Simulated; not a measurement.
# The cost of calculations on C4H9CuS

C4H9CuS has 15 atoms, and is taken here as neutral and with spin multiplicity 1. A run at the CCSD(T)/def2-SVP level (150 basis functions) finished in 34 s, on 4 threads of an Arm Neoverse V2, building on an earlier run.

Neighbour distances include: Cu–S 2.22 Å, Cu–C 1.88 Å, C–S 1.82 Å, C–C 1.35 Å. Single points, run with an electronic-structure code. Settings: no search from other starts. Each run used 4 threads of an Arm Neoverse V2.

| Method | Basis | Energy (hartree) | Correlation energy (hartree) | HOMO–LUMO gap (eV) | Dipole (D) | Wall time | Notes |
| --- | --- | --- | --- | --- | --- | --- | --- |
| PBE-D4 | def2-TZVP (260 functions) | −2195.99259 | – | 3.39 | – | 3.3 s | started from an earlier run |
| revPBE-D4 | def2-TZVP (260 functions) | −2196.43596 | – | 3.38 | – | 3.3 s | started from an earlier run |
| r²SCAN-D4 | def2-TZVP (260 functions) | −2196.47729 | – | 3.69 | – | 7.0 s | started from an earlier run |
| HF | def2-TZVP (260 functions) | −2193.19339 | – | 10.49 | – | 3.6 s | started from an earlier run |
| B3LYP-D4 | 6-31G (94 functions) | −2196.21660 | – | 4.69 | – | 1.7 s |  |
| PBE0-D4 | def2-TZVP (260 functions) | −2196.03540 | – | 5.39 | 6.47 | 8.5 s | started from an earlier run; also forces |
| PBE0-DH | 6-31G* (126 functions) | −2195.47497 | – | – | – | 5.5 s | 14 frozen orbitals; unrestricted |
| MP2 | def2-TZVP (260 functions) | −2194.50543 | −1.31202 | – | – | 5.5 s | 18 frozen orbitals; started from an earlier run |
| RPA@PBE | def2-TZVP (260 functions) | −2195.07691 | −1.98611 | – | – | 9.0 s | 18 frozen orbitals; started from an earlier run |
| CCSD(T) | def2-SVP (150 functions) | −2193.75735 | −1.10502 | – | – | 34 s | 18 frozen orbitals; started from an earlier run |

No ratio to PBE-D4/def2-TZVP is drawn for the higher levels, because of different settings or a start from an earlier run.

The CCSD(T)/def2-SVP run was launched with `dft run in.yaml --threads 4 --pin off --events-out ev --progress --plain --max-ram 4787MiB`.

Each time is the wall time of a single run on a shared host, where other jobs can slow it. The times of the program are those of a development build of December 2026. Results belong to these settings; their convergence is not shown here.
